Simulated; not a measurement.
AlSi2NH4: results and run times by method

AlSi2NH4 has 8 atoms, and is taken here as neutral and with spin multiplicity 3, which need not be its ground state. A run at the PBE0/def2-TZVPD level (202 basis functions) finished in 15 s, on 1 thread of an Intel Xeon 6975P-C (Granite Rapids). Every run below took under a minute.

Neighbour distances include: Si–Si 2.27 Å, Al–Si 2.46 to 2.58 Å, Si–N 1.73 Å, Al–N 1.87 Å. Single point, computed with an electronic-structure code. Settings: def2-TZVPD (202 functions); unrestricted. PBE0 took 15 s on 1 thread of an Intel Xeon 6975P-C (Granite Rapids). Result: energy −878.12010 hartree.

Another geometry was used too. Neighbour distances include: Si–Si 2.33 Å, Al–Si 2.40 to 2.66 Å, Si–N 1.72 Å, Al–N 1.86 Å. Single point, computed with an electronic-structure code. Settings: def2-SVP (88 functions); unrestricted; no search from other starts. r²SCAN-D4 took 3.3 s on 1 thread of an Intel Xeon 6975P-C (Granite Rapids). Result: energy −878.07914 hartree.

The PBE0/def2-TZVPD run was launched with:
    dft run input.yaml --threads 1 --pin off --max-ram 2610MiB --events-out events.jsonl --progress --plain --runs-dir runs

Each time is the wall time of a single run on a shared host, where other jobs can slow it. The program was a development build of December 2026, and later builds may differ in speed. Unless noted, its times include a search for a lower state from other starts. The results hold for the settings shown, and need not be converged.
